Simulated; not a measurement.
# Timings for CsCu16: PBE, r²SCAN and more

The system is a slab of composition CsCu16. A run at the r²SCAN level (17 atoms, 6×6×1 k mesh) finished in 8.1 s, on one NVIDIA H100 GPU and 2 threads of an AMD EPYC 7R13 (Zen 3). Every run below took under a minute.

Cell: 17 atoms, edges of 5.105, 5.105 and 22.753 Å, angles of 90°, 90° and 60°. Single points with forces, run with an electronic-structure code. Settings: a 6×6×1 k mesh; no spin polarisation. Each run used one NVIDIA H100 GPU and 2 threads of an AMD EPYC 7R13 (Zen 3).
- PBE (plane waves to 420 eV with PAW): 14 s; no gap, largest force 0.301 eV/Å
- PBEsol (plane waves to 420 eV with PAW): 14 s; no gap, largest force 0.292 eV/Å
- r²SCAN (plane waves to 500 eV with PAW): 8.1 s; no gap, largest force 0.281 eV/Å

No ratio to PBE is drawn for r²SCAN, since the runs differ in settings.

Each time is the wall time of a single run on a host shared with other jobs, which makes it rough. Other jobs may have used the GPU too. The times of the program are those of a development build of December 2026. The results hold for the settings shown, and need not be converged.
